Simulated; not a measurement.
# How long does r²SCAN take for InSiPO?

InSiPO (SMILES P#[Si][O][In]) has 4 atoms, and is taken here as neutral and with spin multiplicity 3, which need not be its ground state. A run at the r²SCAN-D4/def2-SVP level (76 basis functions) needed 14 s, on 1 thread of an AMD EPYC (Zen 3). Every run below took under a minute.

Neighbour distances: In–O 2.04 Å, Si–P 2.15 Å, Si–O 1.59 Å. Single points, run with an electronic-structure code. Settings: unrestricted. Each run used 1 thread of an AMD EPYC (Zen 3).
- r²SCAN-D4 (def2-SVP, 76 functions; no search from other starts; core potential): 14 s; energy −895.92874 hartree
- HF (STO-3G, 50 functions): 29 s; energy −6379.15002 hartree

No ratio is drawn from the two times, since the runs differ in settings. ⟨S²⟩ of the unrestricted determinant reaches 2.18, against 2.00 for a pure spin state.

The r²SCAN-D4/def2-SVP run was launched with `dft run input.yaml --threads 1 --pin off --max-ram 2610MiB --events-out events.jsonl --progress --plain --runs-dir runs`.

Times are wall-clock times, each measured once on a host shared with other jobs, which makes it rough. The program was a development build of December 2026, and later builds may differ in speed. Unless noted, its times include a search for a lower state from other starts. The results hold for the settings shown, and need not be converged.
